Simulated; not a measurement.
# CH6Cl2GeSi: results and run times by method

CH6Cl2GeSi (SMILES [CH3][GeH]([Cl])[SiH2]Cl) has 11 atoms, and is taken here as neutral and with spin multiplicity 1. A run at the r²SCAN-D4/def2-SVP level (130 basis functions) needed 2.8 s, on 2 threads of an Arm Neoverse V2. Every run below took under ten seconds.

Neighbour distances include: Ge–Cl 2.13 Å, Ge–Si 2.37 Å, Ge–C 1.99 Å, Si–Cl 2.01 Å. Single points, computed with an electronic-structure code. Each run used 2 threads of an Arm Neoverse V2.
- r²SCAN-D4 (def2-SVP, 130 functions; no search from other starts): 2.8 s; energy −3327.92473 hartree
- HF (STO-3G, 56 functions): 0.32 s; energy −3287.57831 hartree

No ratio is drawn from the two times, since the runs differ in settings.

The r²SCAN-D4/def2-SVP run was launched with `dft run input.yaml --threads 2 --pin off --max-ram 4350MiB --events-out events.jsonl --progress --plain --runs-dir runs`.

Each time is the wall time of a single run on a shared host, where other jobs can slow it. The program was a development build of December 2026, and later builds may differ in speed. Unless noted, its times include a search for a lower state from other starts. The results hold for the settings shown, and need not be converged.
